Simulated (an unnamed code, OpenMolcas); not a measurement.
# CH5BO at 10 levels of theory: results, times and hardware

CH5BO has 8 atoms, and is taken here as neutral and with spin multiplicity 1. A run at the CCSD(T)/def2-TZVPP level (163 basis functions) took 8.5 s in the unnamed code, on 2 threads of an Intel Xeon 6975P-C (Granite Rapids).

Neighbour distances include: C–O 1.41 Å, B–C 1.54 Å, O–H 0.96 Å, C–H 1.11 Å. Single points, computed with the unnamed code. Settings: def2-TZVPP (163 functions). Hardware for each run: 2 threads of an Intel Xeon 6975P-C (Granite Rapids).

| Method | Energy (hartree) | Correlation energy (hartree) | HOMO–LUMO gap (eV) | Wall time | Notes |
| --- | --- | --- | --- | --- | --- |
| PBE-D4 | −141.02111 | – | – | 0.70 s |  |
| r²SCAN-D4 | −141.11999 | – | – | 1.2 s |  |
| B3LYP-D4 | −141.22192 | – | – | 0.95 s |  |
| PBE0-D4 | −141.03663 | – | 6.42 | 0.90 s |  |
| ωB97M-V | −141.13661 | – | – | 2.4 s |  |
| CCSD(T) | −140.91487 | −0.56783 | – | 8.5 s | 3 frozen orbitals |

With matching settings and hardware, ωB97M-V took about 1.9 times as long as r²SCAN-D4, and CCSD(T) about 6.8 times. No ratio to r²SCAN-D4 is drawn for B3LYP-D4 or PBE0-D4, because of a very short run.

Another geometry was used too. Neighbour distances include: C–O 1.42 Å, B–C 1.56 Å, O–H 0.96 Å, C–H 1.10 to 1.11 Å. Single points, computed with OpenMolcas 26.06. Hardware for each run: 1 thread of an Arm Neoverse V2.

| Method | Basis | Energy (hartree) | HOMO–LUMO gap (eV) | Dipole (D) | Notes |
| --- | --- | --- | --- | --- | --- |
| BLYP | aug-cc-pVDZ (114 functions) | −141.10539 | 3.56 | 1.23 | also forces |
| HF | aug-cc-pVDZ (114 functions) | −140.30748 | 12.76 | 1.59 | also forces |
| PBE0 | def2-SVP (67 functions) | −140.86394 | 5.94 | 1.28 | also forces |
| B2PLYP | def2-TZVP (123 functions) | −141.07941 | – | – | 3 frozen orbitals |

No ratio to BLYP/aug-cc-pVDZ is drawn for PBE0/def2-SVP or B2PLYP/def2-TZVP, since the runs differ in settings.

The CCSD(T)/def2-TZVPP run was launched with `dft run in.yaml --threads 2 --pin off --events-out ev --progress --plain --max-ram 4352MiB`.

Each time is the wall time of a single run on a shared host, where other jobs can slow it. The times of the unnamed code are those of a development build of December 2026. Unless noted, its times include a search for a lower state from other starts. The results hold for the settings shown, and need not be converged.
